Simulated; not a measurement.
# How long does r²SCAN0 take for CH6AlFOSi?

CH6AlFOSi (SMILES C[SiH](O)[AlH][F]) has 11 atoms, and is taken here as neutral and with spin multiplicity 3, which need not be its ground state. A run at the r²SCAN0-D3(BJ)/cc-pVTZ level (242 basis functions) finished in 13 s, on 4 threads of an Arm Neoverse V2. Every run below took under a minute.

Neighbour distances include: Al–Si 2.47 Å, Si–O 1.66 Å, Al–F 1.66 Å, Si–C 1.87 Å. Single points, run with an electronic-structure code. Each one ran with 4 threads of an Arm Neoverse V2.

| Method | Basis | Energy (hartree) | Wall time | Notes |
| --- | --- | --- | --- | --- |
| wPBEh | x2c-TZVPPall (261 functions) | −749.60195 | 10 s | unrestricted |
| r²SCAN0-D3(BJ) | cc-pVTZ (242 functions) | −748.61137 | 13 s | restricted open-shell; density fitting |

No cost ratio is given, since the runs differ in settings.

The r²SCAN0-D3(BJ)/cc-pVTZ run was launched with `dft run in.yaml --threads 4 --pin off --events-out ev --progress --plain --max-ram 10444MiB`.

Each time is the wall time of a single run on a shared host, where other jobs can slow it. The program was a development build of December 2026, and later builds may differ in speed. Unless noted, its times include a search for a lower state from other starts. The results hold for the settings shown, and need not be converged.
